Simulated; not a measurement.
C3H9NS2W at 11 levels of theory: results, times and hardware

C3H9NS2W (SMILES C[N](C)[W]([CH3])(=[S])=[S]) has 16 atoms, and is taken here as neutral and with spin multiplicity 1. A run at the CCSD(T)/def2-TZVPP level (390 basis functions) finished in 22 s, on one NVIDIA H100 GPU and 2 threads of an AMD EPYC 7R13 (Zen 3). Every run below took under a minute.

Neighbour distances include: W–S 2.13 Å, W–N 1.91 Å, W–C 2.11 Å, C–N 1.45 Å. Single points, run with an electronic-structure code. Settings: core potential. Hardware for each run: one NVIDIA H100 GPU and 2 threads of an AMD EPYC 7R13 (Zen 3).

Method     Basis                       Energy (hartree)  Correlation energy (hartree)  HOMO–LUMO gap (eV)  Dipole (D)  Wall time  Notes
BLYP-D4    def2-TZVPP (390 functions)  −1038.15092       –                             2.83                –           3.2 s
revPBE-D4  def2-TZVPP (390 functions)  −1038.13820       –                             2.86                –           2.9 s
B97M-V     def2-TZVPP (390 functions)  −1038.00326       –                             3.30                –           5.5 s
r²SCAN-D4  def2-TZVPP (390 functions)  −1038.10070       –                             3.16                5.01        4.2 s      also forces
BHLYP-D4   def2-TZVPP (390 functions)  −1037.95805       –                             6.51                –           3.8 s
HSE06-D4   def2-TZVPP (390 functions)  −1037.69419       –                             3.91                –           4.1 s
PBE0-D4    def2-TZVPP (390 functions)  −1037.72001       –                             4.67                –           3.5 s
PBE-QIDH   def2-TZVPP (390 functions)  −1037.41852       –                             –                   –           4.8 s      14 frozen orbitals
MP2        def2-QZVPP (719 functions)  −1036.72224       −1.76137                      –                   –           7.5 s      14 frozen orbitals
RPA@PBE    def2-TZVPP (390 functions)  −1037.31904       −2.48738                      –                   –           5.5 s      14 frozen orbitals
CCSD(T)    def2-TZVPP (390 functions)  −1036.64184       −1.71263                      –                   –           22 s       14 frozen orbitals

No ratio to BLYP-D4/def2-TZVPP is drawn for the higher levels, because of different settings or a GPU on a shared host.

The CCSD(T)/def2-TZVPP run was launched with:
    dft run in.yaml --threads 2 --pin off --events-out ev --progress --plain --max-ram 22528MiB --backend cuda --devices 0, --max-vram 18GiB

Each time is the wall time of a single run on a host shared with other jobs, which makes it rough. Other jobs may have used the GPU too. The times of the program are those of a development build of December 2026. Unless noted, its times include a search for a lower state from other starts. Results belong to these settings; their convergence is not shown here.
